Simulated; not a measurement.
# The cost of calculations on GeSi2H4F

GeSi2H4F (SMILES F[Si]=[GeH][SiH3]) has 8 atoms, and is taken here as neutral and with spin multiplicity 2. A run at the r²SCAN-D4/def2-SVP level (102 basis functions) needed 3.6 s, on 2 threads of an Intel Xeon Platinum 8259CL (Cascade Lake). Every run below took under ten seconds.

Neighbour distances: Ge–Si 2.35 to 2.38 Å, Si–F 1.65 Å, Ge–H 1.59 Å, Si–H 1.46 to 1.47 Å. Single points, computed with an electronic-structure code. Settings: unrestricted. Each run used 2 threads of an Intel Xeon Platinum 8259CL (Cascade Lake).

| Method | Basis | Energy (hartree) | Wall time | Notes |
| --- | --- | --- | --- | --- |
| r²SCAN-D4 | def2-SVP (102 functions) | −2757.59074 | 3.6 s | no search from other starts |
| HF | STO-3G (45 functions) | −2723.28221 | 0.93 s |  |

No cost ratio is given, since the runs differ in settings.

The r²SCAN-D4/def2-SVP run was launched with `dft run input.yaml --threads 2 --pin off --max-ram 4350MiB --events-out events.jsonl --progress --plain --runs-dir runs`.

Times are wall-clock times, each measured once on a shared host, where other jobs can slow it. The program was a development build of December 2026, and later builds may differ in speed. Unless noted, its times include a search for a lower state from other starts. Results belong to these settings; their convergence is not shown here.
